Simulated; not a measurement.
# C2H8BNNa at 2 levels of theory: results, times and hardware

C2H8BNNa has 13 atoms, and is taken here with a charge of +1 and with spin multiplicity 1. A run at the r²SCAN-D4/def2-SVP level (111 basis functions) took 2.4 s, on 2 threads of an Arm Neoverse V1. Every run below took under ten seconds.

Neighbour distances include: Na–B 2.96 Å, C–N 1.45 to 1.46 Å, B–N 1.54 Å, B–C 1.59 Å. Single points, run with an electronic-structure code. Each run used 2 threads of an Arm Neoverse V1.
- r²SCAN-D4 (def2-SVP, 111 functions; no search from other starts): 2.4 s; energy −322.42306 hartree
- HF (STO-3G, 37 functions): 0.16 s; energy −317.39260 hartree

No ratio is drawn from the two times, since the runs differ in settings.

The r²SCAN-D4/def2-SVP run was launched with `dft run input.yaml --threads 2 --pin off --max-ram 4350MiB --events-out events.jsonl --progress --plain --runs-dir runs`.

Each time is the wall time of a single run on a host shared with other jobs, which makes it rough. The program was a development build of December 2026, and later builds may differ in speed. Unless noted, its times include a search for a lower state from other starts. The results hold for the settings shown, and need not be converged.
